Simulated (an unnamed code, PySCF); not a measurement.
C4H8FN at 4 levels of theory: results, times and hardware

C4H8FN (SMILES CC(=N)C(C)F) has 14 atoms, and is taken here as neutral and with spin multiplicity 1. A run at the CCSD(T)/def2-SVP level (124 basis functions) finished in 23 s in the unnamed code, on 2 threads of an Intel Xeon at 2.7 GHz.

Neighbour distances include: C–F 1.39 Å, C–N 1.27 Å, C–C 1.51 to 1.53 Å, N–H 1.03 Å. Single points, run with the unnamed code. Each one ran with 2 threads of an Intel Xeon at 2.7 GHz.

Method   Basis                       Energy (hartree)  Correlation energy (hartree)  Wall time  Notes
MP2      def2-TZVPP (298 functions)  −311.26126        −1.13033                      14 s       6 frozen orbitals
CCSD(T)  def2-SVP (124 functions)    −310.76054        −0.99134                      23 s       6 frozen orbitals

No ratio is drawn from the two times, since the runs differ in settings.

Another geometry was used too. Neighbour distances include: C–F 1.38 Å, C–N 1.26 Å, C–C 1.50 to 1.52 Å, N–H 1.02 Å. TDDFT calculation with polarisability, run with PySCF 2.14.0 (with in-house routines). Settings: def2-SVPD (187 functions); density fitting; PBE0 (6 singlets and 2 triplets). Result: lowest singlet excitation 5.35 eV, HOMO–LUMO gap 7.35 eV.

Neighbour distances include: C–F 1.38 Å, C–N 1.26 Å, C–C 1.50 to 1.52 Å, N–H 1.02 Å. Single point, computed with the unnamed code. Settings: def2-SVP (124 functions); no search from other starts. r²SCAN-D4 took 1.6 s on 2 threads of an Intel Xeon at 2.7 GHz. Result: energy −311.41593 hartree.

The CCSD(T)/def2-SVP run was launched with:
    dft run input.yaml --threads 2 --pin off --max-ram 4350MiB --events-out events.jsonl --progress --plain --runs-dir runs

Each time is the wall time of a single run on a host shared with other jobs, which makes it rough. The unnamed code was a development build of December 2026, and later builds may differ in speed. Unless noted, its times include a search for a lower state from other starts. Results belong to these settings; their convergence is not shown here.
